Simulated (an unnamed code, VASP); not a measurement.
# Li2SnF6 at 2 levels of theory: results, times and hardware

The system is a crystal of composition Li2SnF6. A relaxation of cell and atoms at the r²SCAN+rVV10 level (9 atoms, 6×6×4 k mesh) took 81 s in the unnamed code, on 4 threads of an Arm Neoverse V1.

Starting cell: 9 atoms, space group P-3m1, edges of 5.914, 5.914 and 5.716 Å, angles of 90°, 90° and 120°, 19.23 Å³ per atom. Relaxation of cell and atoms, computed with the unnamed code. Further output: fields on a grid. Settings: plane waves to 500 eV with PAW; a 6×6×4 k mesh; no spin polarisation. r²SCAN+rVV10 took 81 s on 4 threads of an Arm Neoverse V1. Result: relaxed volume 16.10 Å³/atom, gap 6.44 eV.

Another cell: 9 atoms, space group P-3m1, edges of 5.913, 5.913 and 5.704 Å, angles of 90°, 90° and 120°, 19.19 Å³ per atom. Single point with forces and stress, computed with VASP 6.6.1. Settings: plane waves to 750 eV with PAW (F, Li_sv, Sn_d); a 6×6×4 k mesh; no spin polarisation; LDA, with 1 MPI rank on an Intel Xeon. Result: gap 5.55 eV, pressure −2.0 GPa, largest force 0.132 eV/Å.

The r²SCAN+rVV10 run was launched with `dft run input.yaml --threads 4 --pin off --max-ram 4608MiB --backend cpu --events-out ev --progress --plain --runs-dir out`.

Each time is the wall time of a single run on a shared host, where other jobs can slow it. The unnamed code was a development build of December 2026, and later builds may differ in speed. Gaps are read on the k mesh, which can miss the band edges. Results belong to these settings; their convergence is not shown here.
